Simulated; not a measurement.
# What r²SCAN and B3LYP cost for CH2ClNO2S

CH2ClNO2S (SMILES [N]S(=O)(=O)CCl) has 8 atoms, and is taken here as neutral and with spin multiplicity 3, which need not be its ground state. A geometry optimisation at the B3LYP-D4/def2-TZVPP level (236 basis functions) took 32 s, on 4 threads of an Intel Xeon 6975P-C (Granite Rapids). Every run below took under five minutes.

Neighbour distances at the start include: S–O 1.48 Å, N–S 1.69 Å, C–Cl 1.77 Å, C–S 1.85 Å. Geometry optimisations, computed with an electronic-structure code. Settings: def2-TZVPP (236 functions); unrestricted.
- r²SCAN-D4: 33 s on 4 threads of an Intel Xeon 6975P-C (Granite Rapids); energy −1102.71684 hartree, dipole 3.32 D
- B3LYP-D4: 32 s on 4 threads of an Intel Xeon 6975P-C (Granite Rapids); energy −1102.91827 hartree, dipole 3.43 D
- PBE0-D4: 1.8 min on 4 threads of an Arm Neoverse N1; energy −1102.33673 hartree, dipole 3.41 D

No ratio to r²SCAN-D4 is drawn for B3LYP-D4 or PBE0-D4, because of different hardware or possibly different numbers of steps.

The B3LYP-D4 run was launched with `dft run input.yaml --threads 4 --pin off --max-ram 10240MiB --backend cpu --events-out ev --progress --plain --runs-dir out`.

Each time is the wall time of a single run on a host shared with other jobs, which makes it rough. The program was a development build of December 2026, and later builds may differ in speed. Unless noted, its times include a search for a lower state from other starts. The results hold for the settings shown, and need not be converged.
